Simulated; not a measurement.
The cost of calculations on CH6FInOSi

CH6FInOSi (SMILES C[Si](O)(F)[InH2]) has 11 atoms, and is taken here as neutral and with spin multiplicity 1. A run at the CCSD(T)/def2-TZVPP level (269 basis functions) finished in 5.1 min, on 4 threads of an Arm Neoverse V2. Every run below took under ten minutes.

Neighbour distances include: In–Si 2.58 Å, Si–F 1.61 Å, Si–O 1.65 Å, Si–C 1.86 Å. Single points, computed with an electronic-structure code. Settings: core potential. Each run used 4 threads of an Arm Neoverse V2.

Method     Basis                       Energy (hartree)  Correlation energy (hartree)  HOMO–LUMO gap (eV)  Dipole (D)  Wall time  Notes
LDA        def2-TZVPP (269 functions)  −693.57914        –                             3.13                –           1.4 s
revPBE-D4  def2-TZVPP (269 functions)  −696.56156        –                             3.33                –           2.3 s
B97M-V     def2-TZVPP (269 functions)  −696.50117        –                             3.55                –           11 s
r²SCAN-D4  def2-TZVPP (269 functions)  −696.57156        –                             3.74                2.18        5.5 s      also forces
BHLYP-D4   def2-TZVPP (269 functions)  −696.46210        –                             6.76                –           3.8 s
HSE06-D4   def2-TZVPP (269 functions)  −696.26635        –                             4.33                –           3.9 s
PBE0-D4    def2-TZVPP (269 functions)  −696.28499        –                             5.09                –           3.5 s
B2PLYP     def2-TZVPP (269 functions)  −696.15164        –                             –                   –           7.0 s      12 frozen orbitals
MP2        def2-QZVPP (503 functions)  −695.37867        −1.33047                      –                   –           21 s       12 frozen orbitals
RPA@PBE    def2-TZVPP (269 functions)  −695.63275        −1.67819                      –                   –           7.0 s      12 frozen orbitals
CCSD(T)    def2-TZVPP (269 functions)  −695.16844        −1.14135                      –                   –           5.1 min    12 frozen orbitals

With matching settings and hardware, B2PLYP/def2-TZVPP took about 5.2 times as long as LDA/def2-TZVPP, RPA@PBE/def2-TZVPP about 5.2 times and CCSD(T)/def2-TZVPP about 230 times. No ratio to LDA/def2-TZVPP is drawn for r²SCAN-D4/def2-TZVPP or MP2/def2-QZVPP, since the runs differ in settings.

The CCSD(T)/def2-TZVPP run was launched with:
    dft run in.yaml --threads 4 --pin off --events-out ev --progress --plain --max-ram 10444MiB

Each time is the wall time of a single run on a host shared with other jobs, which makes it rough. The times of the program are those of a development build of December 2026. Unless noted, its times include a search for a lower state from other starts. Results belong to these settings; their convergence is not shown here.
